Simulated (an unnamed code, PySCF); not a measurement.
# The cost of calculations on C3H8GeSi

C3H8GeSi (SMILES C#[C][GeH2][CH2][SiH3]) has 13 atoms, and is taken here as neutral and with spin multiplicity 1.

Neighbour distances include: Ge–C 1.90 to 1.97 Å, Si–C 1.90 Å, C–C 1.20 Å, Ge–H 1.50 Å. Single points, run with the unnamed code. Each run used 4 threads of an Arm Neoverse V1.
- r²SCAN-D4 (def2-SVP, 132 functions; no search from other starts): 1.7 s; energy −2485.00368 hartree
- HF (STO-3G, 50 functions): 0.20 s; energy −2454.19457 hartree

No ratio is drawn from the two times, since the runs differ in settings.

Another geometry was used too. Neighbour distances include: Ge–C 1.90 to 1.97 Å, Si–C 1.90 Å, C–C 1.20 Å, Ge–H 1.50 to 1.51 Å. TDDFT calculation with polarisability, computed with PySCF 2.14.0 (with in-house routines). Settings: def2-SVPD (186 functions); density fitting; PBE0 (6 singlets and 2 triplets). Result: lowest singlet excitation 6.25 eV, HOMO–LUMO gap 7.99 eV.

The r²SCAN-D4/def2-SVP run was launched with `dft run input.yaml --threads 4 --pin off --max-ram 7830MiB --events-out events.jsonl --progress --plain --runs-dir runs`.

Each time is the wall time of a single run on a host shared with other jobs, which makes it rough. The unnamed code was a development build of December 2026, and later builds may differ in speed. Unless noted, its times include a search for a lower state from other starts. The results hold for the settings shown, and need not be converged.
